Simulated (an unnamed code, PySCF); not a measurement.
# Timings for C5H9BO2: r²SCAN, CCSD(T) and more

C5H9BO2 (SMILES C=C1CB(O)OC1C) has 17 atoms, and is taken here as neutral and with spin multiplicity 1. A run at the CCSD(T)/def2-SVP level (157 basis functions) finished in 81 s in the unnamed code, on 2 threads of an Intel Xeon at 2.7 GHz.

Neighbour distances include: C–O 1.44 Å, B–O 1.36 to 1.37 Å, C–C 1.34 to 1.53 Å, B–C 1.58 Å. Single points, computed with the unnamed code. Each run used 2 threads of an Intel Xeon at 2.7 GHz.

| Method | Basis | Energy (hartree) | Correlation energy (hartree) | Wall time | Notes |
| --- | --- | --- | --- | --- | --- |
| MP2 | def2-TZVPP (374 functions) | −370.62665 | −1.39179 | 30 s | 8 frozen orbitals |
| CCSD(T) | def2-SVP (157 functions) | −370.04482 | −1.22974 | 81 s | 8 frozen orbitals |

No cost ratio is given, since the runs differ in settings.

Another geometry was used too. Neighbour distances include: C–O 1.42 Å, B–O 1.35 Å, C–C 1.32 to 1.53 Å, B–C 1.61 Å. NMR calculation with field gradients, run with PySCF 2.14.0 (with in-house routines). Settings: pcSseg-1 (181 functions); density fitting; PBE0. Result: mean C shielding 104.9 ppm, mean H shielding 28.69 ppm, HOMO–LUMO gap 7.23 eV.

Neighbour distances include: C–O 1.42 Å, B–O 1.35 Å, C–C 1.32 to 1.53 Å, B–C 1.61 Å. Single point, computed with the unnamed code. Settings: def2-SVP (157 functions); no search from other starts. r²SCAN-D4 took 3.9 s on 2 threads of an Intel Xeon at 2.7 GHz. Result: energy −370.85214 hartree.

The CCSD(T)/def2-SVP run was launched with `dft run input.yaml --threads 2 --pin off --max-ram 5220MiB --events-out events.jsonl --progress --plain --runs-dir runs`.

Times are wall-clock times, each measured once on a shared host, where other jobs can slow it. The unnamed code was a development build of December 2026, and later builds may differ in speed. Unless noted, its times include a search for a lower state from other starts. Results belong to these settings; their convergence is not shown here.
